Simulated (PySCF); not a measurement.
# C8H12N2: results and run times by method

C8H12N2 (SMILES CN(C)c1ccc(N)cc1) has 22 atoms, and is taken here as neutral and with spin multiplicity 1. An NMR calculation at the PBE0/pcSseg-1 level (230 basis functions) needed 65 s in PySCF, on 1 thread of an Intel Xeon Platinum 8488C (Sapphire Rapids). Every run below took under five minutes.

Neighbour distances: C–N 1.39 to 1.44 Å, C–C 1.39 to 1.41 Å, N–H 1.01 Å, C–H 1.09 to 1.11 Å. NMR calculation, run with PySCF 2.14.0 (with in-house routines). Settings: pcSseg-1 (230 functions); density fitting; continuum solvent, tetrahydrofuran. PBE0 took 65 s on 1 thread of an Intel Xeon Platinum 8488C (Sapphire Rapids). Result: mean C shielding 79.9 ppm, mean H shielding 27.09 ppm, HOMO–LUMO gap 4.87 eV.

Another geometry was used too. Neighbour distances: C–N 1.34 to 1.45 Å, C–C 1.37 to 1.43 Å, N–H 1.01 Å, C–H 1.09 to 1.10 Å. Single point, computed with PySCF 2.14.0 (with in-house routines). Settings: ma-def2-SVP (240 functions); density fitting. ωB97X-D3(BJ) took 30 s on 1 thread of an AMD EPYC 7R43 (Zen 3). Result: energy −421.47271 hartree, HOMO–LUMO gap 8.06 eV, dipole 0.18 D.

Each time is the wall time of a single run on a host shared with other jobs, which makes it rough. Results belong to these settings; their convergence is not shown here.
